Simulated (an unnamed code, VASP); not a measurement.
# How long does HSE06 take for Si31C?

The system is a periodic cell of composition Si31C. A run at the HSE06 level (64 atoms, 1×1×1 k mesh) needed 7.2 min in VASP, with 4 MPI ranks on an Intel Xeon Platinum 8259CL (Cascade Lake).

Cell: 64 atoms, space group Cmc2_1, edges of 10.743 Å, angles of 90°, 19.37 Å³ per atom. Single points with forces and stress, computed with VASP 6.6.1. Settings: plane waves to 520 eV with PAW (C, Si); no spin polarisation.
- PBEsol (1×1×1 shifted mesh): 6.7 min with 1 MPI rank on an Intel Xeon 6975P-C (Granite Rapids); gap 1.33 eV, pressure 0.1 GPa, largest force 0.010 eV/Å
- HSE06 (1×1×1 mesh; PRECFOCK = Fast; also fields on a grid): 7.2 min with 4 MPI ranks on an Intel Xeon Platinum 8259CL (Cascade Lake); gap 1.20 eV, pressure 0.3 GPa, largest force 0.080 eV/Å

No ratio is drawn from the two times, since the runs differ in hardware and settings. The time of HSE06 includes a first step with PBE, which took 87 s.

The cell is the same as above. Single point with forces, populations and analysis of states, computed with the unnamed code. Settings: plane waves to 420 eV with PAW; a 1×1×1 k mesh; no spin polarisation. HSE06 result: gap 1.18 eV, largest force 0.069 eV/Å.

Each step of the HSE06 (VASP) run was launched with `mpirun -np 4 vasp_gam > vasp.out`.

Times are wall-clock times, each measured once on a shared host, where other jobs can slow it. The unnamed code was a development build of December 2026. Gaps are read on the k mesh, which can miss the band edges. The results hold for the settings shown, and need not be converged.
